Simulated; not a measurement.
# How long does CCSD(T) take for C5H8O2S?

C5H8O2S (SMILES COC(=O)CC(C)=S) has 16 atoms, and is taken here as neutral and with spin multiplicity 1. A run at the CCSD(T)/def2-SVP level (156 basis functions) finished in 49 s, on 4 threads of an Arm Neoverse V1. Every run below took under a minute.

Neighbour distances: C–S 1.64 Å, C–O 1.22 to 1.44 Å, C–C 1.50 to 1.53 Å, C–H 1.10 to 1.11 Å. Single points, computed with an electronic-structure code. Each run used 4 threads of an Arm Neoverse V1.
- MP2 (def2-TZVPP, 371 functions; 12 frozen orbitals): 13 s; energy −742.85380 hartree, correlation energy −1.46442 hartree
- CCSD(T) (def2-SVP, 156 functions; 12 frozen orbitals): 49 s; energy −742.13983 hartree, correlation energy −1.28402 hartree

No cost ratio is given, since the runs differ in settings.

Another geometry was used too. Neighbour distances: C–S 1.62 Å, C–O 1.20 to 1.42 Å, C–C 1.48 to 1.52 Å, C–H 1.09 Å. Single point, computed with an electronic-structure code. Settings: def2-SVP (156 functions); no search from other starts. r²SCAN-D4 took 1.9 s on 4 threads of an Arm Neoverse V1. Result: energy −743.38336 hartree.

The CCSD(T)/def2-SVP run was launched with `dft run input.yaml --threads 4 --pin off --max-ram 7830MiB --events-out events.jsonl --progress --plain --runs-dir runs`.

Times are wall-clock times, each measured once on a host shared with other jobs, which makes it rough. The program was a development build of December 2026, and later builds may differ in speed. Unless noted, its times include a search for a lower state from other starts. The results hold for the settings shown, and need not be converged.
